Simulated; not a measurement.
# RuNHO3: results and run times by method

RuNHO3 has 6 atoms, and is taken here with a charge of −1 and with spin multiplicity 2. A run at the PBE0-D4/def2-TZVPD level (206 basis functions) finished in 6.0 s, on 4 threads of an Arm Neoverse V1, building on an earlier run. Every run below took under ten seconds.

Neighbour distances: Ru–O 1.67 Å, Ru–N 1.71 Å, N–H 1.03 Å. Single points, run with an electronic-structure code. Settings: def2-TZVPD (206 functions); unrestricted; no search from other starts; core potential; started from an earlier run. Each one ran with 4 threads of an Arm Neoverse V1.

| Method | Energy (hartree) | Wall time |
| --- | --- | --- |
| PBE-D4 | −375.87158 | 3.7 s |
| r²SCAN-D4 | −376.01488 | 8.0 s |
| PBE0-D4 | −375.74553 | 6.0 s |

No ratio to PBE-D4 is drawn for r²SCAN-D4 or PBE0-D4, because of a start from an earlier run. The highest filled level lies above zero in at least one run, where the extra charge is then held only by the finite basis.

The PBE0-D4 run was launched with `dft run in.yaml --threads 4 --pin off --events-out ev --progress --plain --max-ram 3916MiB`.

Times are wall-clock times, each measured once on a host shared with other jobs, which makes it rough. The times of the program are those of a development build of December 2026. Results belong to these settings; their convergence is not shown here.
